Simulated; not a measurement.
# What PBE and RPA@PBE cost for Mn5

Mn5 has 5 atoms, and is taken here with a charge of −1 and with spin multiplicity 21, which need not be its ground state. A run at the RPA@PBE/def2-TZVPD level (240 basis functions) needed 27 s, on 4 threads of an AMD EPYC 7R43 (Zen 3), building on an earlier run. Every run below took under a minute.

Neighbour distances: Mn–Mn 2.37 to 2.63 Å. Single points, run with an electronic-structure code. Settings: def2-TZVPD (240 functions); unrestricted; no search from other starts; started from an earlier run. Each run used 4 threads of an AMD EPYC 7R43 (Zen 3).

| Method | Energy (hartree) | Correlation energy (hartree) | Wall time | Notes |
| --- | --- | --- | --- | --- |
| PBE-D4 | −5753.88726 | – | 18 s | also forces |
| B97M-V | −5753.66918 | – | 48 s |  |
| r²SCAN-D4 | −5754.92035 | – | 32 s |  |
| B3LYP-D4 | −5755.12389 | – | 30 s |  |
| PBE0-D4 | −5753.89968 | – | 53 s |  |
| MP2 | −5750.86973 | −1.88118 | 46 s | 25 frozen orbitals |
| RPA@PBE | −5751.73643 | −3.50529 | 27 s | 25 frozen orbitals |

No ratio to PBE-D4 is drawn for the higher levels, since the runs differ in settings. The highest filled level lies above zero in at least one run, where the extra charge is then held only by the finite basis. ⟨S²⟩ of the unrestricted determinant reaches 114.48, against 110.00 for a pure spin state.

The RPA@PBE run was launched with `dft run in.yaml --threads 4 --pin off --events-out ev --progress --plain --max-ram 4787MiB`.

Times are wall-clock times, each measured once on a host shared with other jobs, which makes it rough. The times of the program are those of a development build of December 2026. Results belong to these settings; their convergence is not shown here.
